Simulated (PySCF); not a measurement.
# SiHCl4F at 9 levels of theory: results, times and hardware

SiHCl4F has 7 atoms, and is taken here as neutral and with spin multiplicity 1. A run at the CCSD(T)/def2-TZVP level (222 basis functions) needed 11 min in PySCF, on 2 threads of an Intel Xeon 6975P-C (Granite Rapids).

Neighbour distances: Si–Cl 2.03 to 2.39 Å, Si–F 1.81 Å, Cl–H 1.48 Å. The geometry comes from a search for a transition state. Single points, computed with PySCF 2.14.0. Settings: density fitting.

| Method | Basis | Energy (hartree) | Correlation energy (hartree) | HOMO–LUMO gap (eV) | Dipole (D) | Wall time | Hardware | Notes |
| --- | --- | --- | --- | --- | --- | --- | --- | --- |
| PBE-D4 | def2-TZVPP (255 functions) | −2230.03850 | – | 4.70 | 1.51 | 27 s | 2 threads, Intel Xeon Platinum 8259CL (Cascade Lake) |  |
| SVWN5 | def2-TZVPP (255 functions) | −2223.33703 | – | 4.58 | 1.50 | 18 s | 2 threads, Intel Xeon Platinum 8259CL (Cascade Lake) |  |
| r²SCAN-D4 | def2-TZVPP (255 functions) | −2230.83863 | – | 5.33 | 1.59 | 44 s | 2 threads, Intel Xeon Platinum 8259CL (Cascade Lake) |  |
| B3LYP-D4 | def2-TZVPP (255 functions) | −2231.10072 | – | 6.51 | 1.55 | 21 s | 2 threads, Intel Xeon Platinum 8259CL (Cascade Lake) |  |
| PBE0-D4 | def2-TZVPP (255 functions) | −2230.20553 | – | 7.04 | 1.56 | 23 s | 2 threads, Intel Xeon Platinum 8259CL (Cascade Lake) |  |
| ωB97M-V | def2-TZVPP (255 functions) | −2230.89004 | – | 11.37 | 1.58 | 1.8 min | 2 threads, Intel Xeon Platinum 8259CL (Cascade Lake) |  |
| B2PLYP | def2-TZVPP (255 functions) | −2230.32123 | – | – | – | 21 s | 2 threads, Intel Xeon Platinum 8259CL (Cascade Lake) | 26 frozen orbitals |
| MP2 | def2-TZVPP (255 functions) | −2228.35759 | −1.16410 | – | – | 6.6 s | 2 threads, Intel Xeon Platinum 8259CL (Cascade Lake) | 26 frozen orbitals |
| CCSD(T) | def2-SVP (109 functions) | −2227.23491 | −0.91059 | – | – | 41 s | 2 threads, Intel Xeon Platinum 8259CL (Cascade Lake) | 26 frozen orbitals |
| CCSD(T) | def2-TZVP (222 functions) | −2228.44761 | −1.25600 | – | – | 11 min | 2 threads, Intel Xeon 6975P-C (Granite Rapids) | 26 frozen orbitals |

At the same numerical settings on the same kind of machine, ωB97M-V/def2-TZVPP took about 4.0 times as long as PBE-D4/def2-TZVPP, B2PLYP/def2-TZVPP about 0.78 times and MP2/def2-TZVPP about 0.25 times. A ratio under one can come from fewer iterations or a quieter host. No ratio to PBE-D4/def2-TZVPP is drawn for CCSD(T)/def2-SVP or CCSD(T)/def2-TZVP, since the runs differ in hardware or settings.

The CCSD(T)/def2-TZVP run was launched with `python input.py`.

Each time is the wall time of a single run on a host shared with other jobs, which makes it rough. The results hold for the settings shown, and need not be converged.
